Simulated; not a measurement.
# How long does HSE06 take for Mg32Te31Cl?

The system is a supercell of composition Mg32Te31Cl. A run at the HSE06 level (64 atoms, 1×1×1 shifted k mesh) needed 86 s, on one NVIDIA GB200 GPU and 8 threads of an Arm Neoverse V2. Every run below took under five minutes.

Cell: 64 atoms, edges of 12.878 Å, angles of 90°, 33.37 Å³ per atom. Single point with forces, populations and analysis of states, run with an electronic-structure code. Settings: plane waves to 420 eV with PAW; a 1×1×1 shifted k mesh; spin-polarised; symmetry off. HSE06 took 86 s on one NVIDIA GB200 GPU and 8 threads of an Arm Neoverse V2. Result: largest force 0.056 eV/Å.

At one k point in this cell, the results of HSE06 may be off.

Starting cell: 64 atoms, edges of 12.878 Å, angles of 90°, 33.37 Å³ per atom. Its atoms' positions may differ from those above. Relaxation of the atoms, computed with an electronic-structure code. Further output: populations. Settings: plane waves to 420 eV with PAW; a 1×1×1 shifted k mesh; spin-polarised; symmetry off. PBEsol took 5.7 s on one NVIDIA GB200 GPU and 8 threads of an Arm Neoverse V2. Result: gap 0.20 eV, net moment 1.00 μB.

The HSE06 run was launched with `dft run in.yaml --threads 8 --pin off --max-ram 118750MiB --runs-dir r --events-out ev --progress --plain --backend cuda --devices 0, --max-vram 170GiB`.

Each time is the wall time of a single run on a host shared with other jobs, which makes it rough. Other jobs may have used the GPU too. The program was a development build of December 2026, and later builds may differ in speed. With spin, its times can include a search for a lower state. Gaps lie between the cell's highest filled and lowest empty level on the k mesh. The results hold for the settings shown, and need not be converged.
